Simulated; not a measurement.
# Timings for C4H14N3Sc: LDA, CCSD(T) and more

C4H14N3Sc has 22 atoms, and is taken here as neutral and with spin multiplicity 1. A run at the CCSD(T)/def2-TZVPP level (477 basis functions) took 88 s, on one NVIDIA H100 GPU and 4 threads of an AMD EPYC 7R13 (Zen 3).

Neighbour distances include: Sc–N 2.00 to 2.01 Å, Sc–C 2.97 Å, C–N 1.44 Å, N–H 1.01 Å. Single points, computed with an electronic-structure code. Each one ran with one NVIDIA H100 GPU and 4 threads of an AMD EPYC 7R13 (Zen 3).

| Method | Basis | Energy (hartree) | Correlation energy (hartree) | HOMO–LUMO gap (eV) | Dipole (D) | Wall time | Notes |
| --- | --- | --- | --- | --- | --- | --- | --- |
| LDA | def2-TZVPP (477 functions) | −1081.22398 | – | 2.61 | – | 3.0 s |  |
| revPBE-D4 | def2-TZVPP (477 functions) | −1085.87663 | – | 2.79 | – | 3.0 s |  |
| B97M-V | def2-TZVPP (477 functions) | −1085.80628 | – | 3.05 | – | 6.0 s |  |
| r²SCAN-D4 | def2-TZVPP (477 functions) | −1085.80351 | – | 3.20 | 0.05 | 4.8 s | also forces |
| HSE06-D4 | def2-TZVPP (477 functions) | −1085.42848 | – | 3.98 | – | 4.2 s |  |
| PBE0-D4 | def2-TZVPP (477 functions) | −1085.45649 | – | 4.74 | – | 6.5 s |  |
| r²SCANh-D4 | def2-TZVPP (477 functions) | −1085.78038 | – | 3.95 | – | 3.6 s |  |
| B2PLYP | def2-TZVPP (477 functions) | −1085.57861 | – | – | – | 6.5 s | 12 frozen orbitals |
| MP2 | def2-QZVPP (912 functions) | −1084.75630 | −1.79131 | – | – | 17 s | 12 frozen orbitals |
| RPA@PBE | def2-TZVPP (477 functions) | −1085.52622 | −2.71136 | – | – | 4.1 s | 12 frozen orbitals |
| CCSD(T) | def2-TZVPP (477 functions) | −1084.73923 | −1.80356 | – | – | 88 s | 12 frozen orbitals |

No ratio to LDA/def2-TZVPP is drawn for the higher levels, because of different settings or a GPU on a shared host.

The CCSD(T)/def2-TZVPP run was launched with `dft run in.yaml --threads 4 --pin off --events-out ev --progress --plain --max-ram 46080MiB --backend cuda --devices 0, --max-vram 37GiB`.

Each time is the wall time of a single run on a shared host, where other jobs can slow it. Other jobs may have used the GPU too. The times of the program are those of a development build of December 2026. Unless noted, its times include a search for a lower state from other starts. Results belong to these settings; their convergence is not shown here.
